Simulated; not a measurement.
# Timings for Hf31CrO64: PBEsol and HSE06

The system is a supercell of composition Hf31CrO64 with a charge of +2 per cell. A run at the HSE06 level (96 atoms, 1×1×1 shifted k mesh) needed 54 s, on one NVIDIA GB200 GPU and 8 threads of an Arm Neoverse V2.

Cell: 96 atoms, edges of 10.192, 10.353 and 10.541 Å, angles of 90°, 99.6° and 90°, 11.42 Å³ per atom. Single point with forces, populations and analysis of states, run with an electronic-structure code. Settings: plane waves to 420 eV with PAW; a 1×1×1 shifted k mesh; no spin polarisation; symmetry off. HSE06 took 54 s on one NVIDIA GB200 GPU and 8 threads of an Arm Neoverse V2. Result: gap 1.85 eV, largest force 1.275 eV/Å.

The forces show that the atoms are well away from equilibrium.

Starting cell: 96 atoms, edges of 10.192, 10.353 and 10.541 Å, angles of 90°, 99.6° and 90°, 11.42 Å³ per atom. Its atoms' positions may differ from those above. Relaxation of the atoms, computed with an electronic-structure code. Further output: populations. Settings: plane waves to 420 eV with PAW; a 1×1×1 shifted k mesh; no spin polarisation; symmetry off. PBEsol took 15 s on one NVIDIA GB200 GPU and 8 threads of an Arm Neoverse V2. Result: gap 0.84 eV.

The HSE06 run was launched with `dft run in.yaml --threads 8 --pin off --max-ram 118750MiB --runs-dir r --events-out ev --progress --plain --backend cuda --devices 0, --max-vram 170GiB`.

Times are wall-clock times, each measured once on a shared host, where other jobs can slow it. Other jobs may have used the GPU too. The program was a development build of December 2026, and later builds may differ in speed. Gaps lie between the cell's highest filled and lowest empty level on the k mesh. The results hold for the settings shown, and need not be converged.
